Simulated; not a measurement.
# What PBEsol and r²SCAN cost for YAgTe2

The system is a crystal of composition YAgTe2. A relaxation of cell and atoms at the r²SCAN+rVV10 level (8 atoms, 6×6×2 k mesh) took 71 s, on 2 threads of an AMD EPYC 7R13 (Zen 3). Every run below took under five minutes.

Starting cell: 8 atoms, space group P6_3/mmc, edges of 4.207, 4.207 and 14.489 Å, angles of 90°, 90° and 120°, 27.77 Å³ per atom. Relaxation of cell and atoms, run with an electronic-structure code. Settings: plane waves to 500 eV with PAW; a 6×6×2 k mesh; no spin polarisation. r²SCAN+rVV10 took 71 s on 2 threads of an AMD EPYC 7R13 (Zen 3). Result: relaxed volume 28.76 Å³/atom, gap 0.90 eV.

Starting cell: 8 atoms, space group P6_3/mmc, edges of 4.128, 4.128 and 16.225 Å, angles of 90°, 90° and 120°, 29.93 Å³ per atom. Relaxation of cell and atoms, computed with an electronic-structure code. Settings: plane waves to 420 eV with PAW; a 6×6×2 k mesh; no spin polarisation. PBEsol took 32 s on 2 threads of an AMD EPYC 7R13 (Zen 3). Result: relaxed volume 27.77 Å³/atom, gap 0.50 eV.

The r²SCAN+rVV10 run was launched with `dft run input.yaml --threads 2 --pin off --max-ram 20275MiB --backend cpu --events-out ev --progress --plain --runs-dir out`.

Times are wall-clock times, each measured once on a host shared with other jobs, which makes it rough. The times of the program are those of a development build of December 2026. Gaps are read on the k mesh, which can miss the band edges. The results hold for the settings shown, and need not be converged.
